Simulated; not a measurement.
# CHAlNSe at 2 levels of theory: results, times and hardware

CHAlNSe (SMILES C#[N+][Al+][Se-]) has 5 atoms, and is taken here with a charge of +1 and with spin multiplicity 3, which need not be its ground state. A run at the r²SCAN-D4/def2-SVP level (83 basis functions) took 3.9 s, on 1 thread of an Intel Xeon 6975P-C (Granite Rapids). Every run below took under ten seconds.

Neighbour distances: Al–Se 2.30 Å, Al–N 1.94 Å, C–N 1.17 Å, C–H 1.06 Å. Single points, run with an electronic-structure code. Settings: unrestricted. Each run used 1 thread of an Intel Xeon 6975P-C (Granite Rapids).
- r²SCAN-D4 (def2-SVP, 83 functions; no search from other starts): 3.9 s; energy −2736.59776 hartree
- HF (STO-3G, 38 functions): 1.0 s; energy −2704.11160 hartree

No cost ratio is given, since the runs differ in settings. ⟨S²⟩ of the unrestricted determinant reaches 2.20, against 2.00 for a pure spin state.

The r²SCAN-D4/def2-SVP run was launched with `dft run input.yaml --threads 1 --pin off --max-ram 2610MiB --events-out events.jsonl --progress --plain --runs-dir runs`.

Each time is the wall time of a single run on a shared host, where other jobs can slow it. The times of the program are those of a development build of December 2026. Unless noted, its times include a search for a lower state from other starts. The results hold for the settings shown, and need not be converged.
